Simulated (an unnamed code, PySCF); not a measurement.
# The cost of calculations on C3H12Si2

C3H12Si2 (SMILES C[Si](C)(C)[SiH3]) has 17 atoms, and is taken here as neutral and with spin multiplicity 1. A run at the CCSD(T)/def2-SVP level (138 basis functions) needed 13 s in the unnamed code, on 2 threads of an Intel Xeon 6975P-C (Granite Rapids).

Neighbour distances: Si–Si 2.37 Å, Si–C 1.90 Å, Si–H 1.50 Å, C–H 1.10 Å. Single points, computed with the unnamed code. Each one ran with 2 threads of an Intel Xeon 6975P-C (Granite Rapids).

| Method | Basis | Energy (hartree) | Correlation energy (hartree) | Wall time | Notes |
| --- | --- | --- | --- | --- | --- |
| MP2 | def2-TZVPP (345 functions) | −699.34442 | −0.79551 | 12 s | 13 frozen orbitals |
| CCSD(T) | def2-SVP (138 functions) | −698.96221 | −0.74956 | 13 s | 13 frozen orbitals |

No ratio is drawn from the two times, since the runs differ in settings.

Another geometry was used too. Neighbour distances: Si–Si 2.35 Å, Si–C 1.89 Å, Si–H 1.50 Å, C–H 1.10 Å. NMR calculation, computed with PySCF 2.14.0 (with in-house routines). Settings: pcSseg-1 (159 functions); density fitting; B3LYP. Result: mean C shielding 179.5 ppm, mean H shielding 30.42 ppm, HOMO–LUMO gap 7.97 eV.

Another geometry was used too. Neighbour distances: Si–Si 2.33 Å, Si–C 1.91 Å, Si–H 1.47 Å, C–H 1.09 Å. Single point, computed with the unnamed code. Settings: def2-SVP (138 functions); no search from other starts. r²SCAN-D4 took 2.4 s on 2 threads of an Intel Xeon 6975P-C (Granite Rapids). Result: energy −700.14697 hartree, HOMO–LUMO gap 7.09 eV.

The CCSD(T)/def2-SVP run was launched with `dft run input.yaml --threads 2 --pin off --max-ram 5220MiB --events-out events.jsonl --progress --plain --runs-dir runs`.

Each time is the wall time of a single run on a shared host, where other jobs can slow it. The unnamed code was a development build of December 2026, and later builds may differ in speed. Unless noted, its times include a search for a lower state from other starts. Results belong to these settings; their convergence is not shown here.
